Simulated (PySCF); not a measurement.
# How long does CAM-B3LYP take for C4H8O?

C4H8O (SMILES C[CH]C(C)=[OH+]) has 13 atoms, and is taken here with a charge of +1 and with spin multiplicity 2. A run at the CAM-B3LYP-D3(BJ)/def2-TZVP level (203 basis functions) needed 17 s in PySCF, on 1 thread of an Arm Neoverse V2.

Neighbour distances: C–O 1.29 Å, C–C 1.42 to 1.47 Å, O–H 0.97 Å, C–H 1.10 to 1.11 Å. Single points, run with PySCF 2.14.0 (with in-house routines). Settings: def2-TZVP (203 functions); unrestricted; density fitting. Each run used 1 thread of an Arm Neoverse V2.

| Method | Energy (hartree) | Wall time |
| --- | --- | --- |
| CAM-B3LYP-D3(BJ) | −232.13069 | 17 s |
| ωB97X-D3(BJ) | −232.33962 | 17 s |

Each time is the wall time of a single run on a shared host, where other jobs can slow it. Results belong to these settings; their convergence is not shown here.
